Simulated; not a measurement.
# How long does r²SCAN take for CH2AlGeO?

CH2AlGeO (SMILES [AlH2][O][C]#[Ge]) has 6 atoms, and is taken here as neutral and with spin multiplicity 2. A run at the r²SCAN-D4/def2-SVP level (88 basis functions) finished in 2.5 s, on 2 threads of an Intel Xeon 6975P-C (Granite Rapids). Every run below took under ten seconds.

Neighbour distances: Ge–C 1.77 Å, Al–O 1.66 Å, C–O 1.31 Å, Al–H 1.53 Å. Single points, run with an electronic-structure code. Settings: unrestricted. Hardware for each run: 2 threads of an Intel Xeon 6975P-C (Granite Rapids).

| Method | Basis | Energy (hartree) | Wall time | Notes |
| --- | --- | --- | --- | --- |
| r²SCAN-D4 | def2-SVP (88 functions) | −2433.37101 | 2.5 s | no search from other starts |
| HF | STO-3G (39 functions) | −2403.08749 | 0.93 s |  |

No ratio is drawn from the two times, since the runs differ in settings. ⟨S²⟩ of the unrestricted determinant reaches 1.30, against 0.75 for a pure spin state.

The r²SCAN-D4/def2-SVP run was launched with `dft run input.yaml --threads 2 --pin off --max-ram 4350MiB --events-out events.jsonl --progress --plain --runs-dir runs`.

Times are wall-clock times, each measured once on a host shared with other jobs, which makes it rough. The program was a development build of December 2026, and later builds may differ in speed. Unless noted, its times include a search for a lower state from other starts. Results belong to these settings; their convergence is not shown here.
